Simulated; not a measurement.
# What PBE and PBE0 cost for C4H14N2Sn

C4H14N2Sn has 21 atoms, and is taken here with a charge of −1 and with spin multiplicity 2. A run at the PBE0-D4/def2-TZVPD level (404 basis functions) took 20 s, on one NVIDIA H100 GPU and 2 threads of an AMD EPYC 7R13 (Zen 3). Every run below took under a minute.

Neighbour distances include: Sn–N 2.06 Å, C–N 1.46 Å, C–C 1.53 Å, Sn–H 1.74 Å. Single points, run with an electronic-structure code. Settings: def2-TZVPD (404 functions); unrestricted; no search from other starts; core potential. Each run used one NVIDIA H100 GPU and 2 threads of an AMD EPYC 7R13 (Zen 3).

| Method | Energy (hartree) | Wall time | Notes |
| --- | --- | --- | --- |
| PBE-D4 | −484.36059 | 11 s | started from an earlier run |
| HF | −481.88511 | 11 s | started from an earlier run |
| PBE0-D4 | −484.39654 | 20 s |  |

No ratio to PBE-D4 is drawn for PBE0-D4, since the runs differ in settings. The highest filled level lies above zero in at least one run, where the extra charge is then held only by the finite basis.

The PBE0-D4 run was launched with `dft run in.yaml --threads 2 --pin off --events-out ev --progress --plain --max-ram 31744MiB --backend cuda --devices 0, --max-vram 18GiB`.

Times are wall-clock times, each measured once on a host shared with other jobs, which makes it rough. Other jobs may have used the GPU too. The program was a development build of December 2026, and later builds may differ in speed. The results hold for the settings shown, and need not be converged.
